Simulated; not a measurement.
# The cost of calculations on Ga4SnS3

The system is a crystal of composition Ga4SnS3. A run at the r²SCAN level (16 atoms, 12×12×1 k mesh) needed 43 s, on 1 thread of an AMD EPYC 9R45 (Zen 5).

Cell: 16 atoms, space group P-3m1, edges of 3.582, 3.582 and 36.958 Å, angles of 90°, 90° and 120°, 25.66 Å³ per atom. Single points with forces and stress, run with an electronic-structure code. Settings: no spin polarisation. Each one ran with 1 thread of an AMD EPYC 9R45 (Zen 5).

| Method | Basis | k mesh | Gap (eV) | Pressure (GPa) | Largest force (eV/Å) | Wall time |
| --- | --- | --- | --- | --- | --- | --- |
| PBE | PAW, 420 eV | 6×6×1 | none | 0.0 | 0.233 | 7.6 s |
| r²SCAN | PAW, 500 eV | 12×12×1 | none | −1.8 | 0.301 | 43 s |

No cost ratio is given, since the runs differ in settings.

The r²SCAN run was launched with `dft run input.yaml --threads 1 --pin off --max-ram 2560MiB --backend cpu --events-out ev --progress --plain --runs-dir out`.

Each time is the wall time of a single run on a shared host, where other jobs can slow it. The times of the program are those of a development build of December 2026. Results belong to these settings; their convergence is not shown here.
